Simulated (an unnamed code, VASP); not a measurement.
# The cost of calculations on Ba2NF

The system is a crystal of composition Ba2NF. A relaxation of cell and atoms at the r²SCAN+rVV10 level (4 atoms, 6×6×4 k mesh) finished in 1.8 min in the unnamed code, on 2 threads of an AMD EPYC 7R13 (Zen 3).

Starting cell: 4 atoms, space group P3m1, edges of 4.452, 4.452 and 6.212 Å, angles of 90°, 90° and 120°, 26.65 Å³ per atom. Relaxation of cell and atoms, computed with the unnamed code. Settings: plane waves to 500 eV with PAW; a 6×6×4 k mesh; no spin polarisation. r²SCAN+rVV10 took 1.8 min on 2 threads of an AMD EPYC 7R13 (Zen 3). Result: relaxed volume 26.57 Å³/atom, gap 0.21 eV.

The cell is the same as at the start above. Single point with forces, stress and fields on a grid, computed with VASP 6.6.1. Settings: plane waves to 600 eV with PAW (Ba_sv, F, N); a 6×6×4 k mesh; no spin polarisation; PBEsol. Result: no gap, pressure 1.4 GPa, largest force 0.447 eV/Å.

The r²SCAN+rVV10 run was launched with `dft run input.yaml --threads 2 --pin off --max-ram 18432MiB --backend cpu --events-out ev --progress --plain --runs-dir out`.

Times are wall-clock times, each measured once on a shared host, where other jobs can slow it. The times of the unnamed code are those of a development build of December 2026. Gaps are read on the k mesh, which can miss the band edges. The results hold for the settings shown, and need not be converged.
